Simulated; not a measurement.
# How long does CCSD(T) take for SbF3?

SbF3 has 4 atoms, and is taken here as neutral and with spin multiplicity 5, which need not be its ground state. A run at the CCSD(T)/def2-TZVPP level (143 basis functions) needed 2.4 min, on 4 threads of an Arm Neoverse V2, building on an earlier run.

Neighbour distances: Sb–F 2.00 Å. No bond of normal length joins SbF, F and F, which come within 2.14 Å. Single points, computed with an electronic-structure code. Settings: unrestricted; no search from other starts; core potential; started from an earlier run. Each one ran with 4 threads of an Arm Neoverse V2.

| Method | Basis | Energy (hartree) | Correlation energy (hartree) | Wall time | Notes |
| --- | --- | --- | --- | --- | --- |
| PBE-D4 | def2-TZVP (143 functions) | −539.40915 | – | 1.8 s |  |
| B97M-V | def2-TZVP (143 functions) | −539.57758 | – | 6.5 s |  |
| r²SCAN-D4 | def2-TZVP (143 functions) | −539.66707 | – | 3.8 s |  |
| B3LYP-D4 | def2-TZVP (143 functions) | −539.77541 | – | 4.4 s |  |
| HSE06-D4 | def2-TZVP (143 functions) | −539.39733 | – | 4.9 s |  |
| PBE0-D4 | def2-TZVP (143 functions) | −539.41073 | – | 4.4 s |  |
| PBE-QIDH | def2-TZVP (143 functions) | −539.16440 | – | 4.1 s | 7 frozen orbitals |
| MP2 | def2-TZVP (143 functions) | −538.53383 | −0.95754 | 2.2 s | 7 frozen orbitals |
| RPA@PBE | def2-TZVP (143 functions) | −538.98392 | −1.52605 | 3.5 s | 7 frozen orbitals |
| CCSD(T) | def2-TZVPP (143 functions) | −538.57699 | −1.00070 | 2.4 min | 7 frozen orbitals |

No ratio to PBE-D4/def2-TZVP is drawn for the higher levels, because of different settings or a start from an earlier run.

The CCSD(T)/def2-TZVPP run was launched with `dft run in.yaml --threads 4 --pin off --events-out ev --progress --plain --max-ram 3916MiB`.

Each time is the wall time of a single run on a host shared with other jobs, which makes it rough. The program was a development build of December 2026, and later builds may differ in speed. Results belong to these settings; their convergence is not shown here.
